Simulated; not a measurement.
# What HF and r²SCAN cost for SnGeSiH6

SnGeSiH6 (SMILES [SiH3][SnH]=[GeH2]) has 9 atoms, and is taken here as neutral and with spin multiplicity 1. A run at the r²SCAN-D4/def2-SVP level (106 basis functions) took 2.2 s, on 2 threads of an AMD EPYC 7R43 (Zen 3). Every run below took under ten seconds.

Neighbour distances include: Sn–Ge 2.66 Å, Sn–Si 2.64 Å, Sn–H 1.85 Å, Ge–H 1.62 to 1.65 Å. Single points, computed with an electronic-structure code. Each run used 2 threads of an AMD EPYC 7R43 (Zen 3).

| Method | Basis | Energy (hartree) | HOMO–LUMO gap (eV) | Wall time | Notes |
| --- | --- | --- | --- | --- | --- |
| r²SCAN-D4 | def2-SVP (106 functions) | −2584.02730 | 2.03 | 2.2 s | no search from other starts; core potential |
| HF | STO-3G (60 functions) | −8304.03789 | – | 0.77 s |  |

No ratio is drawn from the two times, since the runs differ in settings.

The r²SCAN-D4/def2-SVP run was launched with `dft run input.yaml --threads 2 --pin off --max-ram 4350MiB --events-out events.jsonl --progress --plain --runs-dir runs`.

Times are wall-clock times, each measured once on a shared host, where other jobs can slow it. The times of the program are those of a development build of December 2026. Unless noted, its times include a search for a lower state from other starts. Results belong to these settings; their convergence is not shown here.
